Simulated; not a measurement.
# CH5FSiSn at 2 levels of theory: results, times and hardware

CH5FSiSn has 9 atoms, and is taken here with a charge of +1 and with spin multiplicity 2. A run at the HSE06-D3(BJ)-ATM/STO-3G level (51 basis functions) took 2.7 s, on 4 threads of an Arm Neoverse V2. Every run below took under ten seconds.

Neighbour distances include: Sn–Si 2.50 Å, Sn–C 2.22 Å, Si–C 1.89 Å, C–F 1.37 Å. Single points, computed with an electronic-structure code. Settings: STO-3G (51 functions); unrestricted. Hardware for each run: 4 threads of an Arm Neoverse V2.
- LDA: 0.60 s; energy −6382.24663 hartree
- HSE06-D3(BJ)-ATM: 2.7 s; energy −6389.73472 hartree

No cost ratio is given, since the runs differ in settings.

The HSE06-D3(BJ)-ATM run was launched with `dft run in.yaml --threads 4 --pin off --events-out ev --progress --plain --max-ram 10444MiB`.

Each time is the wall time of a single run on a shared host, where other jobs can slow it. The program was a development build of December 2026, and later builds may differ in speed. Unless noted, its times include a search for a lower state from other starts. Results belong to these settings; their convergence is not shown here.
